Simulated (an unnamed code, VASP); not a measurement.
# What HSE06 cost for Ti16PO31

The system is a supercell of composition Ti16PO31 with a charge of −1 per cell. A run at the HSE06 level (48 atoms, 1×1×1 shifted k mesh) finished in 14 s in the unnamed code, on one NVIDIA H100 GPU and 4 threads of an AMD EPYC 7R13 (Zen 3).

Cell: 48 atoms, edges of 9.183, 9.183 and 5.878 Å, angles of 90°, 10.33 Å³ per atom. Single points with forces, populations and analysis of states, computed with the unnamed code. Settings: a 1×1×1 shifted k mesh; no spin polarisation; symmetry off. Each run used one NVIDIA H100 GPU and 4 threads of an AMD EPYC 7R13 (Zen 3).

| Method | Basis | Gap (eV) | Largest force (eV/Å) | Wall time |
| --- | --- | --- | --- | --- |
| r²SCAN | PAW, 500 eV | 1.40 | 0.317 | 3.5 s |
| HSE06 | PAW, 420 eV | 2.22 | 0.465 | 14 s |

No ratio is drawn from the two times, since the runs differ in settings.

Another structure of this composition: 48 atoms, edges of 8.573, 7.778 and 8.573 Å, angles of 111.9°, 111.1° and 109.4°, 8.68 Å³ per atom. Single point with forces, stress and fields on a grid, computed with VASP 6.6.1. Settings: plane waves to 520 eV with PAW (O, P, Ti_sv); a 3×3×3 k mesh; no spin polarisation; PBE. Result: largest force 0.067 eV/Å.

The HSE06 run was launched with `dft run in.yaml --threads 4 --pin off --max-ram 42750MiB --runs-dir r --events-out ev --progress --plain --backend cuda --devices 0, --max-vram 37GiB`.

Times are wall-clock times, each measured once on a host shared with other jobs, which makes it rough. Other jobs may have used the GPU too. The times of the unnamed code are those of a development build of December 2026. Gaps lie between the cell's highest filled and lowest empty level on the k mesh. The 1×1×1 mesh is coarse, and a denser one would cost more. Results belong to these settings; their convergence is not shown here.
